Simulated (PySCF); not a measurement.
# Si3H6Se3: results and run times by method

Si3H6Se3 has 12 atoms, and is taken here as neutral and with spin multiplicity 1. An NMR calculation at the PBE0/pcSseg-1 level (225 basis functions) finished in 2.6 min in PySCF, on 1 thread of an Intel Xeon at 2.5 GHz.

Neighbour distances: Si–Se 2.29 Å, Si–H 1.49 Å. NMR calculations, computed with PySCF 2.14.0 (with in-house routines). Settings: pcSseg-1 (225 functions); density fitting. Hardware for each run: 1 thread of an Intel Xeon at 2.5 GHz.
- PBE0 (also field gradients and fields on a grid): 2.6 min; mean H shielding 25.50 ppm, HOMO–LUMO gap 5.81 eV
- ωB97X-D: 2.7 min; mean H shielding 25.76 ppm, HOMO–LUMO gap 9.27 eV

No cost ratio is given, since the runs differ in settings.

Times are wall-clock times, each measured once on a host shared with other jobs, which makes it rough. Results belong to these settings; their convergence is not shown here.
